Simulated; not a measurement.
# RhCu3: results and run times by method

The system is a crystal of composition RhCu3. A relaxation of cell and atoms at the r²SCAN level (4 atoms, 18×18×18 k mesh) needed 4.5 min, on 1 thread of a virtual AMD Turin (Zen 5).

Starting cell: 4 atoms, space group I4/mmm, edges of 4.440 Å, angles of 131.1°, 131.1° and 71.6°, 12.16 Å³ per atom. Relaxations of cell and atoms, run with an electronic-structure code. Settings: no spin polarisation.
- PBE (plane waves to 420 eV with PAW; 6×6×6 mesh): 29 s on 1 thread of an Intel Xeon Platinum 8259CL (Cascade Lake); relaxed volume 12.61 Å³/atom, no gap
- r²SCAN (plane waves to 500 eV with PAW; 18×18×18 mesh): 4.5 min on 1 thread of a virtual AMD Turin (Zen 5); relaxed volume 12.15 Å³/atom, no gap

No ratio is drawn from the two times, since the runs differ in hardware and settings.

The r²SCAN run was launched with `dft run input.yaml --threads 1 --pin off --max-ram 3072MiB --backend cpu --events-out ev --progress --plain --runs-dir out`.

Times are wall-clock times, each measured once on a shared host, where other jobs can slow it. The program was a development build of December 2026, and later builds may differ in speed. Results belong to these settings; their convergence is not shown here.
